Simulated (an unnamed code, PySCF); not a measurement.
The cost of calculations on AlSiNH4F2

AlSiNH4F2 has 9 atoms, and is taken here as neutral and with spin multiplicity 1. A run at the CCSD(T)/def2-TZVPP level (233 basis functions) took 5.0 min in the unnamed code, on 4 threads of an Arm Neoverse V1, building on an earlier run.

Neighbour distances include: Al–F 1.67 Å, Si–N 1.76 Å, Al–N 1.78 Å, Si–H 1.50 to 1.51 Å. Single points, computed with the unnamed code. Settings: no search from other starts; started from an earlier run. Each run used 4 threads of an Arm Neoverse V1.

Method     Basis                       Energy (hartree)  Correlation energy (hartree)  HOMO–LUMO gap (eV)  Dipole (D)  Wall time  Notes
BLYP-D4    def2-TZVP (191 functions)   −789.09736        –                             4.72                –           1.6 s
PBE-D4     def2-TZVP (191 functions)   −788.56790        –                             4.81                –           1.6 s
B97M-V     def2-TZVP (191 functions)   −788.89711        –                             5.31                –           6.0 s
r²SCAN-D4  def2-TZVP (191 functions)   −788.95147        –                             5.57                1.98        3.9 s      also forces
HF         def2-TZVP (191 functions)   −786.86617        –                             13.20               –           1.2 s
B3LYP-D4   def2-TZVP (191 functions)   −789.17423        –                             6.48                –           2.0 s
HSE06-D4   def2-TZVP (191 functions)   −788.59838        –                             6.25                –           2.3 s
PBE0-D4    def2-TZVP (191 functions)   −788.62236        –                             7.02                –           2.3 s
MP2        def2-TZVP (191 functions)   −787.76583        −0.89965                      –                   –           1.8 s      13 frozen orbitals
RPA@PBE    def2-TZVP (191 functions)   −788.21973        −1.41963                      –                   –           3.7 s      13 frozen orbitals
CCSD(T)    def2-TZVPP (233 functions)  −787.83638        −0.96846                      –                   –           5.0 min    13 frozen orbitals

No ratio to PBE-D4/def2-TZVP is drawn for the higher levels, because of different settings or a start from an earlier run.

Another geometry was used too. Neighbour distances include: Al–F 1.64 Å, Si–N 1.73 Å, Al–N 1.76 Å, Si–H 1.48 to 1.49 Å. Single points, run with PySCF 2.14.0. Settings: density fitting. Each one ran with 2 threads of an Arm Neoverse V1.

Method     Basis                       Energy (hartree)  Correlation energy (hartree)  HOMO–LUMO gap (eV)  Dipole (D)  Notes
PBE-D4     def2-TZVPP (233 functions)  −788.56955        –                             4.95                1.83
r²SCAN-D4  def2-TZVPP (233 functions)  −788.95547        –                             5.72                1.84
ωB97M-V    def2-TZVPP (233 functions)  −789.01168        –                             11.05               1.85
PBE-QIDH   def2-TZVPP (233 functions)  −788.42629        –                             –                   –           13 frozen orbitals
MP2        def2-TZVPP (233 functions)  −787.78277        −0.91025                      –                   –           13 frozen orbitals
CCSD(T)    def2-TZVP (191 functions)   −787.82396        −0.95321                      –                   –           13 frozen orbitals

The CCSD(T)/def2-TZVPP run was launched with:
    dft run in.yaml --threads 4 --pin off --events-out ev --progress --plain --max-ram 3916MiB

Each time is the wall time of a single run on a host shared with other jobs, which makes it rough. The unnamed code was a development build of December 2026, and later builds may differ in speed. Results belong to these settings; their convergence is not shown here.
